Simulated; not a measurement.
# How long does B3LYP take for GeH6O3?

GeH6O3 has 10 atoms, and is taken here as neutral and with spin multiplicity 1. A geometry optimisation at the B3LYP/def2-SVP level (104 basis functions) needed 42 s, on 2 threads of an Arm Neoverse V1. Every run below took under a minute.

Neighbour distances at the start: Ge–O 1.77 to 1.78 Å, Ge–H 1.53 Å, O–H 0.97 Å, H–H 0.72 Å. No bond of normal length joins GeH4O3 and H2, which come within 2.18 Å. Geometry optimisation, run with an electronic-structure code. Settings: def2-SVP (104 functions). B3LYP took 42 s on 2 threads of an Arm Neoverse V1. Result: energy −2305.93072 hartree, dipole 1.64 D.

Neighbour distances at the start: Ge–O 1.77 to 1.78 Å, Ge–H 1.53 Å, O–H 0.97 Å, H–H 0.71 Å. No bond of normal length joins GeH4O3 and H2, which come within 2.22 Å. Geometry optimisation, run with an electronic-structure code. Settings: def2-mTZVP (126 functions). r²SCAN-D4 took 41 s on 4 threads of an Arm Neoverse V2. Result: energy −2306.29479 hartree, dipole 1.62 D.

The B3LYP/def2-SVP run was launched with `dft run input.yaml --threads 2 --pin off --max-ram 3072MiB --backend cpu --events-out ev --progress --plain --runs-dir out`.

Each time is the wall time of a single run on a host shared with other jobs, which makes it rough. The program was a development build of December 2026, and later builds may differ in speed. Unless noted, its times include a search for a lower state from other starts. The results hold for the settings shown, and need not be converged.
